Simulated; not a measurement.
# How long does CCSD(T) take for CHBeGeO?

CHBeGeO (SMILES [Be]1[CH]=[Ge+][O]1) has 5 atoms, and is taken here with a charge of +1 and with spin multiplicity 1. A run at the CCSD(T)/def2-TZVPP level (143 basis functions) took 36 s, on 2 threads of an Intel Xeon at 2.5 GHz (Skylake/Cascade Lake). Every run below took under a minute.

Neighbour distances include: Ge–O 1.91 Å, Ge–C 1.96 Å, Be–O 1.47 Å, Be–C 1.64 Å. Single points, run with an electronic-structure code. Each run used 2 threads of an Intel Xeon at 2.5 GHz (Skylake/Cascade Lake).
- PBE0 (def2-TZVPD, 162 functions; also forces): 7.2 s; energy −2204.98039 hartree, HOMO–LUMO gap 5.12 eV
- CCSD(T) (def2-TZVPP, 143 functions; 11 frozen orbitals): 36 s; energy −2203.75552 hartree, correlation energy −0.70622 hartree

No ratio is drawn from the two times, since the runs differ in settings.

The CCSD(T)/def2-TZVPP run was launched with `dft run input.yaml --threads 2 --pin off --max-ram 4350MiB --events-out events.jsonl --progress --plain --runs-dir runs`.

Each time is the wall time of a single run on a shared host, where other jobs can slow it. The program was a development build of December 2026, and later builds may differ in speed. Unless noted, its times include a search for a lower state from other starts. Results belong to these settings; their convergence is not shown here.
